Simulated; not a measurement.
The cost of calculations on Si27H34

Si27H34 has 61 atoms, and is taken here with a charge of +1 and with spin multiplicity 2. A run at the PBE0-D4/def2-SVP level (656 basis functions) needed 46 s, on one NVIDIA H100 GPU and 4 threads of an AMD EPYC 7R13 (Zen 3).

Neighbour distances: Si–Si 2.35 to 2.37 Å, Si–H 1.51 Å. Single points, run with an electronic-structure code. Settings: def2-SVP (656 functions); unrestricted; no search from other starts; density fitting. Hardware for each run: one NVIDIA H100 GPU and 4 threads of an AMD EPYC 7R13 (Zen 3).

Method   Energy (hartree)  Wall time  Notes
PBE-D4   −7830.51653       24 s       started from an earlier run
PBE0-D4  −7831.29821       46 s

No cost ratio is given, since the runs differ in settings.

The PBE0-D4 run was launched with:
    dft run in.yaml --threads 4 --pin off --events-out ev --progress --plain --max-ram 66560MiB --backend cuda --devices 0, --max-vram 37GiB

Times are wall-clock times, each measured once on a host shared with other jobs, which makes it rough. Other jobs may have used the GPU too. The times of the program are those of a development build of December 2026. The results hold for the settings shown, and need not be converged.
